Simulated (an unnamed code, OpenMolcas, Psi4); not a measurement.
# GeHCl3 at 14 levels of theory: results, times and hardware

GeHCl3 has 5 atoms, and is taken here with a charge of +1 and with spin multiplicity 2.

Neighbour distances: Ge–Cl 2.13 Å, Ge–H 1.52 Å. Single points, computed with the unnamed code. Settings: cc-pVDZ (86 functions); unrestricted.

| Method | Energy (hartree) | Correlation energy (hartree) | Wall time | Hardware | Notes |
| --- | --- | --- | --- | --- | --- |
| PBE | −3457.02865 | – | 57 s | 1 thread, Arm Neoverse N1 |  |
| revPBE | −3457.49329 | – | 54 s | 1 thread, Arm Neoverse N1 |  |
| r²SCAN | −3457.80024 | – | 2.4 min | 1 thread, Arm Neoverse V1 |  |
| HF | −3454.14314 | – | 2.3 min | 1 thread, Arm Neoverse N1 |  |
| B3LYP | −3457.98006 | – | 2.3 min | 1 thread, Arm Neoverse N1 |  |
| HSE06 | −3457.15726 | – | 2.0 min | 1 thread, Arm Neoverse N1 |  |
| PBE0 | −3457.17808 | – | 2.1 min | 1 thread, Arm Neoverse N1 |  |
| PBE-QIDH | −3456.46894 | – | 2.9 min | 1 thread, Arm Neoverse N1 | 24 frozen orbitals |
| MP2 | −3454.62572 | −0.48258 | 95 s | 1 thread, Arm Neoverse V1 | 24 frozen orbitals |
| RPA@PBE | −3454.94740 | −0.87788 | 2.2 min | 1 thread, Arm Neoverse N1 | 24 frozen orbitals |

No ratio to PBE is drawn for the higher levels, because of different hardware or searches for a lower state.

The geometry is the same as above. Single points, computed with Psi4 1.11. Settings: cc-pVDZ (86 functions); unrestricted.

| Method | Energy (hartree) | Correlation energy (hartree) | Hardware | Notes |
| --- | --- | --- | --- | --- |
| revPBE | −3457.49330 | – | 1 thread, Intel Xeon Platinum 8259CL (Cascade Lake) |  |
| HF | −3454.11743 | – | 1 thread, Intel Xeon Platinum 8488C (Sapphire Rapids) |  |
| HSE06 | −3457.22728 | – | 1 thread, Intel Xeon Platinum 8488C (Sapphire Rapids) | also forces |
| B2PLYP | −3457.03987 | – | 1 thread, Intel Xeon 6975P-C (Granite Rapids) | 24 frozen orbitals; density fitting for correlation |
| MP2 | −3454.63970 | −0.52227 | 1 thread, Intel Xeon Platinum 8488C (Sapphire Rapids) | 24 frozen orbitals |
| MP3 | −3454.67768 | −0.56025 | 1 thread, Intel Xeon 6975P-C (Granite Rapids) | 24 frozen orbitals |
| CCSD | −3454.67798 | −0.56056 | 1 thread, Intel Xeon Platinum 8488C (Sapphire Rapids) | 24 frozen orbitals |

MP2 gives 93 % of the correlation energy of CCSD.

The geometry is the same as above. Single points, computed with OpenMolcas 26.06. Settings: cc-pVDZ (86 functions). Each run used 1 thread of an AMD EPYC 7R43 (Zen 3).

| Method | Energy (hartree) | Notes |
| --- | --- | --- |
| PBE | −3457.02864 | unrestricted |
| r²SCAN | −3457.80015 | unrestricted |
| HF | −3454.11301 | unrestricted |
| PBE0 | −3457.17808 | unrestricted |
| CCSD(T) | −3454.69079 | 24 frozen orbitals; restricted open-shell |

The CCSD(T) run was launched with `pymolcas calc.input > calc.log`.

Each time is the wall time of a single run on a shared host, where other jobs can slow it. The unnamed code was a development build of December 2026, and later builds may differ in speed. Unless noted, its times include a search for a lower state from other starts. The results hold for the settings shown, and need not be converged.
